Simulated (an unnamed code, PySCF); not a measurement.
# C3H8BP at 8 levels of theory: results, times and hardware

C3H8BP (SMILES C=CCBP) has 13 atoms, and is taken here as neutral and with spin multiplicity 1.

Neighbour distances include: B–P 1.88 Å, C–C 1.33 to 1.49 Å, B–C 1.57 Å, P–H 1.42 Å. NMR calculations, run with PySCF 2.14.0 (with in-house routines). Settings: pcSseg-2 (299 functions); density fitting. Hardware for each run: 1 thread of an Arm Neoverse V2.

| Method | Mean C shielding (ppm) | Mean H shielding (ppm) | HOMO–LUMO gap (eV) | Wall time |
| --- | --- | --- | --- | --- |
| BLYP | 69.3 | 26.70 | 3.85 | 41 s |
| PBE | 73.2 | 26.38 | 3.85 | 44 s |
| B3LYP | 73.3 | 26.76 | 5.46 | 29 s |
| B97-2 | 80.1 | 26.72 | 5.63 | 29 s |
| PBE0 | 78.1 | 26.52 | 5.87 | 32 s |

At the same numerical settings on the same kind of machine, PBE0 took about 0.72 times as long as PBE. A ratio under one can come from fewer iterations or a quieter host.

Another geometry was used too. Neighbour distances include: B–P 1.88 Å, C–C 1.35 to 1.50 Å, B–C 1.58 Å, P–H 1.43 Å. Single points, computed with the unnamed code. Hardware for each run: 2 threads of an Intel Xeon at 2.7 GHz.

| Method | Basis | Energy (hartree) | Correlation energy (hartree) | Notes |
| --- | --- | --- | --- | --- |
| MP2 | def2-TZVPP (278 functions) | −484.46642 | −0.75612 | 9 frozen orbitals |
| CCSD(T) | def2-SVP (114 functions) | −484.14801 | −0.70906 | 9 frozen orbitals |

Another geometry was used too. Neighbour distances include: B–P 1.87 Å, C–C 1.32 to 1.50 Å, B–C 1.58 Å, P–H 1.38 Å. Single point, computed with the unnamed code. Settings: def2-SVP (114 functions); no search from other starts. r²SCAN-D4 result: energy −484.96034 hartree.

The MP2/def2-TZVPP run was launched with `dft run input.yaml --threads 2 --pin off --max-ram 4350MiB --events-out events.jsonl --progress --plain --runs-dir runs`.

Times are wall-clock times, each measured once on a host shared with other jobs, which makes it rough. The unnamed code was a development build of December 2026. Results belong to these settings; their convergence is not shown here.
